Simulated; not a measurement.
# How long does CCSD(T) take for C2H3GeNa?

C2H3GeNa has 7 atoms, and is taken here as neutral and with spin multiplicity 1. A run at the CCSD(T)/def2-TZVP level (160 basis functions) finished in 72 s, on 2 threads of an Arm Neoverse V1.

Neighbour distances include: Na–Ge 2.74 Å, Ge–C 2.02 Å, Na–C 2.52 to 2.83 Å, C–C 1.23 Å. Single points, run with an electronic-structure code. Hardware for each run: 2 threads of an Arm Neoverse V1.

| Method | Basis | Energy (hartree) | Correlation energy (hartree) | HOMO–LUMO gap (eV) | Dipole (D) | Wall time | Notes |
| --- | --- | --- | --- | --- | --- | --- | --- |
| PBE0 | def2-TZVPD (190 functions) | −2316.81390 | – | 3.67 | 7.74 | 8.7 s | also forces |
| CCSD(T) | def2-TZVP (160 functions) | −2315.44959 | −0.78078 | – | – | 72 s | 12 frozen orbitals |

No cost ratio is given, since the runs differ in settings.

The CCSD(T)/def2-TZVP run was launched with `dft run input.yaml --threads 2 --pin off --max-ram 4350MiB --events-out events.jsonl --progress --plain --runs-dir runs`.

Times are wall-clock times, each measured once on a host shared with other jobs, which makes it rough. The times of the program are those of a development build of December 2026. Unless noted, its times include a search for a lower state from other starts. The results hold for the settings shown, and need not be converged.
